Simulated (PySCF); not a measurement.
# Timings for C4H11N: PBE, CCSD(T) and more

C4H11N has 16 atoms, and is taken here as neutral and with spin multiplicity 1. A run at the CCSD(T)/def2-TZVP level (221 basis functions) took 13 min in PySCF, on 2 threads of an Intel Xeon 6975P-C (Granite Rapids).

Neighbour distances: C–N 1.63 Å, C–C 1.48 to 1.52 Å, N–H 1.02 to 1.12 Å, C–H 1.09 to 1.10 Å. The geometry comes from a search for a transition state. Single points, run with PySCF 2.14.0. Settings: density fitting. Each run used 2 threads of an Intel Xeon 6975P-C (Granite Rapids).

| Method | Basis | Energy (hartree) | Correlation energy (hartree) | HOMO–LUMO gap (eV) | Dipole (D) | Wall time | Notes |
| --- | --- | --- | --- | --- | --- | --- | --- |
| PBE-D4 | def2-TZVPP (309 functions) | −213.49413 | – | 2.85 | 4.14 | 26 s |  |
| SVWN5 | def2-TZVPP (309 functions) | −211.82635 | – | 2.84 | 4.18 | 20 s |  |
| r²SCAN-D4 | def2-TZVPP (309 functions) | −213.64564 | – | 3.63 | 4.34 | 46 s |  |
| B3LYP-D4 | def2-TZVPP (309 functions) | −213.80315 | – | 4.13 | 4.33 | 21 s |  |
| PBE0-D4 | def2-TZVPP (309 functions) | −213.52173 | – | 4.65 | 4.41 | 21 s |  |
| ωB97M-V | def2-TZVPP (309 functions) | −213.65214 | – | 8.24 | 4.55 | 1.7 min |  |
| PBE-QIDH | def2-TZVPP (309 functions) | −213.48280 | – | – | – | 19 s | 5 frozen orbitals |
| MP2 | def2-TZVPP (309 functions) | −213.22459 | −0.94974 | – | – | 4.2 s | 5 frozen orbitals |
| CCSD(T) | def2-TZVP (221 functions) | −213.28202 | −1.01225 | – | – | 13 min | 5 frozen orbitals |

On like hardware and at like settings, ωB97M-V/def2-TZVPP took about 4.0 times as long as PBE-D4/def2-TZVPP, PBE-QIDH/def2-TZVPP about 0.73 times and MP2/def2-TZVPP about 0.16 times. A ratio under one can come from fewer iterations or a quieter host. No ratio to PBE-D4/def2-TZVPP is drawn for CCSD(T)/def2-TZVP, since the runs differ in settings.

The CCSD(T)/def2-TZVP run was launched with `python input.py`.

Each time is the wall time of a single run on a shared host, where other jobs can slow it. The results hold for the settings shown, and need not be converged.
